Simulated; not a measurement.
# The cost of calculations on MoB107N108

The system is a supercell of composition MoB107N108. A run at the HSE06 level (216 atoms, 1×1×1 shifted k mesh) took 2.1 min, on one NVIDIA GB200 GPU and 8 threads of an Arm Neoverse V2. Every run below took under five minutes.

Cell: 216 atoms, edges of 10.817 Å, angles of 90°, 5.86 Å³ per atom. Single point with forces, populations and analysis of states, computed with an electronic-structure code. Settings: plane waves to 420 eV with PAW; a 1×1×1 shifted k mesh; spin-polarised; symmetry off. HSE06 took 2.1 min on one NVIDIA GB200 GPU and 8 threads of an Arm Neoverse V2. Result: gap 2.07 eV, largest force 0.273 eV/Å, net moment 1.00 μB.

Starting cell: 216 atoms, edges of 10.817 Å, angles of 90°, 5.86 Å³ per atom. Its atoms' positions may differ from those above. Relaxation of the atoms, run with an electronic-structure code. Further output: populations. Settings: plane waves to 420 eV with PAW; a 1×1×1 shifted k mesh; spin-polarised; symmetry off. PBEsol took 36 s on one NVIDIA GB200 GPU and 8 threads of an Arm Neoverse V2. Result: gap 0.23 eV, net moment 1.00 μB.

The HSE06 run was launched with `dft run in.yaml --threads 8 --pin off --max-ram 118750MiB --runs-dir r --events-out ev --progress --plain --backend cuda --devices 0, --max-vram 170GiB`.

Each time is the wall time of a single run on a host shared with other jobs, which makes it rough. Other jobs may have used the GPU too. The times of the program are those of a development build of December 2026. With spin, its times can include a search for a lower state. Gaps lie between the cell's highest filled and lowest empty level on the k mesh. The results hold for the settings shown, and need not be converged.
